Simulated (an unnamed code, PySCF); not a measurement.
The cost of calculations on C2H5N3Si

C2H5N3Si (SMILES [SiH3]n1ccnn1) has 11 atoms, and is taken here as neutral and with spin multiplicity 1. A run at the CCSD(T)/def2-SVP level (113 basis functions) took 11 s in the unnamed code, on 2 threads of an Arm Neoverse V2.

Neighbour distances include: Si–N 1.79 Å, N–N 1.29 to 1.36 Å, C–N 1.37 Å, C–C 1.38 Å. Single points, computed with the unnamed code. Hardware for each run: 2 threads of an Arm Neoverse V2.

Method   Basis                       Energy (hartree)  Correlation energy (hartree)  Wall time  Notes
MP2      def2-TZVPP (267 functions)  −532.03639        −1.04737                      6.6 s      10 frozen orbitals
CCSD(T)  def2-SVP (113 functions)    −531.52996        −0.92476                      11 s       10 frozen orbitals

No cost ratio is given, since the runs differ in settings.

Another geometry was used too. Neighbour distances include: Si–N 1.76 Å, N–N 1.27 to 1.34 Å, C–N 1.35 to 1.36 Å, C–C 1.37 Å. NMR calculation with field gradients and fields on a grid, run with PySCF 2.14.0 (with in-house routines). Settings: pcSseg-1 (134 functions); density fitting; PBE0. Result: mean C shielding 50.7 ppm, mean H shielding 25.35 ppm, HOMO–LUMO gap 7.32 eV.

Neighbour distances include: Si–N 1.76 Å, N–N 1.27 to 1.34 Å, C–N 1.35 to 1.36 Å, C–C 1.37 Å. Single point, computed with the unnamed code. Settings: def2-SVP (113 functions); no search from other starts. r²SCAN-D4 took 1.9 s on 2 threads of an Arm Neoverse V2. Result: energy −532.50081 hartree.

The CCSD(T)/def2-SVP run was launched with:
    dft run input.yaml --threads 2 --pin off --max-ram 4350MiB --events-out events.jsonl --progress --plain --runs-dir runs

Each time is the wall time of a single run on a shared host, where other jobs can slow it. The times of the unnamed code are those of a development build of December 2026. Unless noted, its times include a search for a lower state from other starts. The results hold for the settings shown, and need not be converged.
